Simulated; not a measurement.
# The cost of calculations on Ti5AlSn2

The system is a crystal of composition Ti5AlSn2. A relaxation of cell and atoms at the r²SCAN level (16 atoms, 8×8×8 k mesh) finished in 8.3 min, on 4 threads of an Intel Xeon at 2.7 GHz. Every run below took under ten minutes.

Starting cell: 16 atoms, space group I4/mcm, edges of 7.928 Å, angles of 96.2°, 96.2° and 141.8°, 18.21 Å³ per atom. Relaxations of cell and atoms, computed with an electronic-structure code. Settings: an 8×8×8 k mesh; no spin polarisation. Each one ran with 4 threads of an Intel Xeon at 2.7 GHz.
- PBE-D3(BJ) (plane waves to 420 eV with PAW): 5.2 min; relaxed volume 17.42 Å³/atom, no gap
- PBEsol (plane waves to 420 eV with PAW): 4.9 min; relaxed volume 17.55 Å³/atom, no gap
- r²SCAN (plane waves to 500 eV with PAW): 8.3 min; relaxed volume 17.98 Å³/atom, no gap

No ratio to PBE-D3(BJ) is drawn for r²SCAN, since the runs differ in settings.

The r²SCAN run was launched with `dft run input.yaml --threads 4 --pin off --max-ram 10240MiB --backend cpu --events-out ev --progress --plain --runs-dir out`.

Times are wall-clock times, each measured once on a shared host, where other jobs can slow it. The program was a development build of December 2026, and later builds may differ in speed. Results belong to these settings; their convergence is not shown here.
